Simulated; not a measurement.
# C7H6BP: results and run times by method

C7H6BP (SMILES Bc1ccpc(C#C)c1) has 15 atoms, and is taken here as neutral and with spin multiplicity 1. A run at the CCSD(T)/def2-SVP level (160 basis functions) finished in 1.8 min, on 2 threads of an Arm Neoverse V2. Every run below took under five minutes.

Neighbour distances include: C–P 1.74 to 1.77 Å, C–C 1.22 to 1.43 Å, B–C 1.54 Å, C–H 1.07 to 1.10 Å. Single points, run with an electronic-structure code. Each run used 2 threads of an Arm Neoverse V2.

| Method | Basis | Energy (hartree) | Correlation energy (hartree) | Wall time | Notes |
| --- | --- | --- | --- | --- | --- |
| MP2 | def2-TZVPP (374 functions) | −635.33265 | −1.32211 | 34 s | 13 frozen orbitals |
| CCSD(T) | def2-SVP (160 functions) | −634.77003 | −1.19707 | 1.8 min | 13 frozen orbitals |

No ratio is drawn from the two times, since the runs differ in settings.

Another geometry was used too. Neighbour distances include: C–P 1.74 to 1.76 Å, C–C 1.20 to 1.41 Å, B–C 1.54 Å, C–H 1.05 to 1.08 Å. Single point, run with an electronic-structure code. Settings: def2-SVP (160 functions); no search from other starts. r²SCAN-D4 took 5.1 s on 2 threads of an Arm Neoverse V2. Result: energy −635.92921 hartree, HOMO–LUMO gap 2.97 eV.

The CCSD(T)/def2-SVP run was launched with `dft run input.yaml --threads 2 --pin off --max-ram 5220MiB --events-out events.jsonl --progress --plain --runs-dir runs`.

Each time is the wall time of a single run on a shared host, where other jobs can slow it. The times of the program are those of a development build of December 2026. Unless noted, its times include a search for a lower state from other starts. Results belong to these settings; their convergence is not shown here.
